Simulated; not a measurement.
# What wPBEh and r²SCAN cost for CH6AlNOSi

CH6AlNOSi has 11 atoms, and is taken here with a charge of +1 and with spin multiplicity 2. A run at the r²SCAN-D3(BJ)-ATM/def2-TZVP level (203 basis functions) took 20 s, on 4 threads of an Arm Neoverse V2.

Neighbour distances include: Al–O 1.70 Å, Si–C 1.90 Å, C–O 1.35 Å, C–N 1.26 Å. Single point with forces, run with an electronic-structure code. Settings: def2-TZVP (203 functions); unrestricted; density fitting. r²SCAN-D3(BJ)-ATM took 20 s on 4 threads of an Arm Neoverse V2. Result: energy −703.21326 hartree.

Another geometry was used too. Neighbour distances include: Al–O 1.78 Å, Si–C 1.92 Å, C–O 1.33 Å, C–N 1.27 Å. The geometry need not be a minimum. Single point, run with an electronic-structure code. Settings: ANO-RCC-VTZP (242 functions); unrestricted. wPBEh took 22 s on 4 threads of an Arm Neoverse V2. Result: energy −704.12551 hartree.

The r²SCAN-D3(BJ)-ATM/def2-TZVP run was launched with `dft run in.yaml --threads 4 --pin off --events-out ev --progress --plain --max-ram 10444MiB`.

Times are wall-clock times, each measured once on a host shared with other jobs, which makes it rough. The program was a development build of December 2026, and later builds may differ in speed. Unless noted, its times include a search for a lower state from other starts. Results belong to these settings; their convergence is not shown here.
